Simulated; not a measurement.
# Timings for B2AsP: PBE, G₀W₀@PBE and more

The system is a crystal of composition B2AsP. A run at the G₀W₀@PBE level (4 atoms, 4×4×4 k mesh) took 95 s, on 2 threads of an Arm Neoverse V1. Every run below took under five minutes.

Cell: 4 atoms, space group P-4m2, edges of 3.293, 3.293 and 4.662 Å, angles of 90°, 12.64 Å³ per atom. Single points, run with an electronic-structure code. Settings: no spin polarisation.

| Method | Basis | k mesh | Gap (eV) | Pressure (GPa) | Largest force (eV/Å) | Wall time | Hardware | Notes |
| --- | --- | --- | --- | --- | --- | --- | --- | --- |
| PBE | PAW, 420 eV | 8×8×6 | 1.09 | 1.8 | 0.083 | 3.1 s | 2 threads, Arm Neoverse V2 | also forces, stress and bands on a path |
| r²SCAN | PAW, 500 eV | 6×6×4 | 1.30 | 0.0 | 0.003 | 3.3 s | 2 threads, Arm Neoverse V2 | also forces and stress |
| HSE06 | PAW, 420 eV | 4×4×4 | 1.82 | −1.0 | 0.014 | 35 s | 4 threads, Arm Neoverse N1 | also forces, stress, bands on a path and fields on a grid |
| PBE0 | PAW, 420 eV | 6×6×4 | 2.48 | −1.3 | 0.007 | 52 s | 2 threads, Arm Neoverse V2 | also forces, stress, bands on a path and fields on a grid |
| G₀W₀@HSE06 | PAW, 420 eV | 4×4×4 | 2.05 | – | – | 3.1 min | 2 threads, Arm Neoverse V1 | 190 empty bands; screening to 140 eV; contour deformation |
| G₀W₀@LDA | PAW, 420 eV | 4×4×4 | 1.71 | – | – | 94 s | 2 threads, Arm Neoverse V1 | 190 empty bands; screening to 140 eV; contour deformation |
| G₀W₀@PBE | PAW, 420 eV | 4×4×4 | 1.76 | – | – | 95 s | 2 threads, Arm Neoverse V1 | 190 empty bands; screening to 140 eV; contour deformation |

No ratio to PBE is drawn for the higher levels, since the runs differ in hardware or settings. The 2.05 eV of G₀W₀@HSE06 is a quasiparticle gap; its starting point has 1.82 eV.

Starting cell: 8 atoms, space group P-4m2, edges of 3.307, 3.307 and 9.364 Å, angles of 90°, 12.80 Å³ per atom. Relaxation of cell and atoms, run with an electronic-structure code. Settings: plane waves to 500 eV with PAW; an 8×8×4 k mesh; no spin polarisation. r²SCAN took 29 s on 4 threads of an Arm Neoverse V2. Result: relaxed volume 12.65 Å³/atom, gap 1.08 eV.

The G₀W₀@PBE run was launched with `dft run input.yaml --threads 2 --pin off --max-ram 3686MiB --backend cpu --events-out ev --progress --plain --runs-dir out`.

Each time is the wall time of a single run on a shared host, where other jobs can slow it. The times of the program are those of a development build of December 2026. Gaps are read on the k mesh, which can miss the band edges. The results hold for the settings shown, and need not be converged.
